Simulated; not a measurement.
# Timings for InGeSiHCl: HF and r²SCAN

InGeSiHCl (SMILES [Si]1[GeH]<-[Cl][In]1) has 5 atoms, and is taken here as neutral and with spin multiplicity 2. A run at the r²SCAN-D4/def2-SVP level (99 basis functions) needed 3.9 s, on 2 threads of an Intel Xeon 6975P-C (Granite Rapids). Every run below took under ten seconds.

Neighbour distances include: In–Cl 2.66 Å, In–Si 2.84 Å, Ge–Cl 2.53 Å, Ge–Si 2.46 Å. Single points, computed with an electronic-structure code. Settings: unrestricted. Hardware for each run: 2 threads of an Intel Xeon 6975P-C (Granite Rapids).

| Method | Basis | Energy (hartree) | Wall time | Notes |
| --- | --- | --- | --- | --- |
| r²SCAN-D4 | def2-SVP (99 functions) | −3016.93388 | 3.9 s | no search from other starts; core potential |
| HF | STO-3G (64 functions) | −8475.32749 | 5.4 s |  |

No cost ratio is given, since the runs differ in settings. ⟨S²⟩ of the unrestricted determinant reaches 0.91, against 0.75 for a pure spin state.

The r²SCAN-D4/def2-SVP run was launched with `dft run input.yaml --threads 2 --pin off --max-ram 4350MiB --events-out events.jsonl --progress --plain --runs-dir runs`.

Each time is the wall time of a single run on a shared host, where other jobs can slow it. The program was a development build of December 2026, and later builds may differ in speed. Unless noted, its times include a search for a lower state from other starts. Results belong to these settings; their convergence is not shown here.
